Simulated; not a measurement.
# CH2OSSb at 2 levels of theory: results, times and hardware

CH2OSSb (SMILES O=[CH][Sb]=[SH+]) has 6 atoms, and is taken here with a charge of +1 and with spin multiplicity 1. A run at the r²SCAN-D4/def2-SVP level (82 basis functions) finished in 2.4 s, on 2 threads of an Intel Xeon at 2.5 GHz (Skylake/Cascade Lake). Every run below took under ten seconds.

Neighbour distances include: Sb–S 2.36 Å, C–Sb 2.37 Å, C–O 1.17 Å, S–H 1.34 Å. Single points, run with an electronic-structure code. Each run used 2 threads of an Intel Xeon at 2.5 GHz (Skylake/Cascade Lake).

| Method | Basis | Energy (hartree) | HOMO–LUMO gap (eV) | Wall time | Notes |
| --- | --- | --- | --- | --- | --- |
| r²SCAN-D4 | def2-SVP (82 functions) | −752.46456 | 0.83 | 2.4 s | no search from other starts; core potential |
| HF | STO-3G (48 functions) | −6756.72123 | – | 0.90 s |  |

No ratio is drawn from the two times, since the runs differ in settings.

The r²SCAN-D4/def2-SVP run was launched with `dft run input.yaml --threads 2 --pin off --max-ram 4350MiB --events-out events.jsonl --progress --plain --runs-dir runs`.

Each time is the wall time of a single run on a host shared with other jobs, which makes it rough. The program was a development build of December 2026, and later builds may differ in speed. Unless noted, its times include a search for a lower state from other starts. Results belong to these settings; their convergence is not shown here.
